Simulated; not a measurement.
How long does CCSD(T) take for C3H8AlIn?

C3H8AlIn has 13 atoms, and is taken here as neutral and with spin multiplicity 1. A run at the CCSD(T)/def2-SVP level (126 basis functions) finished in 32 s, on 2 threads of an Arm Neoverse V1. Every run below took under a minute.

Neighbour distances include: In–Al 2.67 Å, Al–C 1.96 to 2.39 Å, C–C 1.56 to 1.57 Å, Al–H 1.66 to 1.67 Å. Single points, computed with an electronic-structure code. Settings: core potential. Hardware for each run: 2 threads of an Arm Neoverse V1.

Method   Basis                       Energy (hartree)  Correlation energy (hartree)  Wall time  Notes
MP2      def2-TZVPP (297 functions)  −550.31292        −0.90088                      17 s       12 frozen orbitals
CCSD(T)  def2-SVP (126 functions)    −549.86244        −0.66866                      32 s       12 frozen orbitals

No cost ratio is given, since the runs differ in settings.

Another geometry was used too. Neighbour distances include: In–Al 2.78 Å, Al–C 1.98 to 2.42 Å, C–C 1.55 to 1.56 Å, Al–H 1.64 to 1.66 Å. Single point, run with an electronic-structure code. Settings: def2-SVP (126 functions); no search from other starts; core potential. r²SCAN-D4 took 3.9 s on 2 threads of an Arm Neoverse V1. Result: energy −551.48507 hartree.

The CCSD(T)/def2-SVP run was launched with:
    dft run input.yaml --threads 2 --pin off --max-ram 4350MiB --events-out events.jsonl --progress --plain --runs-dir runs

Each time is the wall time of a single run on a host shared with other jobs, which makes it rough. The program was a development build of December 2026, and later builds may differ in speed. Unless noted, its times include a search for a lower state from other starts. Results belong to these settings; their convergence is not shown here.
